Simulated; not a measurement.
# Timings for AlH2S2F: PBE, CCSD(T) and more

AlH2S2F has 6 atoms, and is taken here with a charge of +1 and with spin multiplicity 2. A run at the CCSD(T)/def2-TZVPP level (185 basis functions) finished in 2.1 min, on 4 threads of an Arm Neoverse V1.

Neighbour distances: Al–S 2.16 Å, Al–F 1.65 Å, S–H 1.35 Å. Single points, run with an electronic-structure code. Settings: unrestricted. Each one ran with 4 threads of an Arm Neoverse V1.

| Method | Basis | Energy (hartree) | Correlation energy (hartree) | Wall time | Notes |
| --- | --- | --- | --- | --- | --- |
| PBE-D4 | def2-TZVPP (185 functions) | −1139.18961 | – | 6.0 s |  |
| r²SCAN-D4 | def2-TZVPP (185 functions) | −1139.63737 | – | 13 s |  |
| B3LYP-D4 | def2-TZVPP (185 functions) | −1139.81735 | – | 4.2 s |  |
| PBE0-D4 | def2-TZVPP (185 functions) | −1139.26500 | – | 4.6 s |  |
| ωB97M-V | def2-TZVPP (185 functions) | −1139.65400 | – | 33 s |  |
| B2PLYP | def2-TZVPP (185 functions) | −1139.32647 | – | 10 s | 16 frozen orbitals |
| MP2 | def2-QZVPP (327 functions) | −1138.22795 | −0.69398 | 41 s | 16 frozen orbitals |
| CCSD(T) | def2-TZVPP (185 functions) | −1138.20706 | −0.70778 | 2.1 min | 16 frozen orbitals |

No ratio to PBE-D4/def2-TZVPP is drawn for the higher levels, because of different settings or searches for a lower state. The T1 diagnostic reaches 0.046, so coupled cluster is less dependable here than usual.

The CCSD(T)/def2-TZVPP run was launched with `dft run in.yaml --threads 4 --pin off --events-out ev --progress --plain --max-ram 10444MiB`.

Each time is the wall time of a single run on a shared host, where other jobs can slow it. The times of the program are those of a development build of December 2026. Unless noted, its times include a search for a lower state from other starts. Results belong to these settings; their convergence is not shown here.
